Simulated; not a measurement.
GeCl3: results and run times by method

GeCl3 has 4 atoms, and is taken here with a charge of +1 and with spin multiplicity 3, which need not be its ground state. A run at the RPA@PBE/cc-pVDZ level (81 basis functions) needed 26 s, on 1 thread of an AMD EPYC 7R13 (Zen 3). Every run below took under five minutes.

Neighbour distances: Ge–Cl 2.15 Å. Single points, run with an electronic-structure code. Settings: cc-pVDZ (81 functions); unrestricted. Hardware for each run: 1 thread of an AMD EPYC 7R13 (Zen 3).

Method   Energy (hartree)  Correlation energy (hartree)  Wall time  Notes
PBE      −3456.40770       –                             21 s
r²SCAN   −3457.17423       –                             46 s
HF       −3453.54210       –                             34 s
B3LYP    −3457.35207       –                             40 s
PBE0     −3456.54975       –                             12 s
ωB97M-V  −3457.06888       –                             58 s
B2PLYP   −3456.40105       –                             65 s       29 frozen orbitals
RPA@PBE  −3454.27478       −0.81848                      26 s       29 frozen orbitals

No ratio to PBE is drawn for the higher levels, because of searches for a lower state.

The RPA@PBE run was launched with:
    dft run in.yaml --threads 1 --pin off --events-out ev --progress --plain --max-ram 4096MiB --backend cpu

Each time is the wall time of a single run on a host shared with other jobs, which makes it rough. The program was a development build of December 2026, and later builds may differ in speed. Unless noted, its times include a search for a lower state from other starts. The results hold for the settings shown, and need not be converged.
